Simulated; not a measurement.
# C3H12GeN2: results and run times by method

C3H12GeN2 (SMILES CC[NH][GeH2][NH]C) has 18 atoms, and is taken here as neutral and with spin multiplicity 1. A run at the r²SCAN-D4/def2-SVP level (162 basis functions) finished in 2.2 s, on 4 threads of an Arm Neoverse V1. Every run below took under ten seconds.

Neighbour distances include: Ge–N 1.80 to 1.83 Å, C–N 1.45 Å, C–C 1.52 Å, Ge–H 1.50 to 1.52 Å. Single points, run with an electronic-structure code. Each one ran with 4 threads of an Arm Neoverse V1.
- r²SCAN-D4 (def2-SVP, 162 functions; no search from other starts): 2.2 s; energy −2307.46876 hartree
- HF (STO-3G, 55 functions): 0.24 s; energy −2278.48005 hartree

No ratio is drawn from the two times, since the runs differ in settings.

The r²SCAN-D4/def2-SVP run was launched with `dft run input.yaml --threads 4 --pin off --max-ram 7830MiB --events-out events.jsonl --progress --plain --runs-dir runs`.

Each time is the wall time of a single run on a host shared with other jobs, which makes it rough. The times of the program are those of a development build of December 2026. Unless noted, its times include a search for a lower state from other starts. Results belong to these settings; their convergence is not shown here.
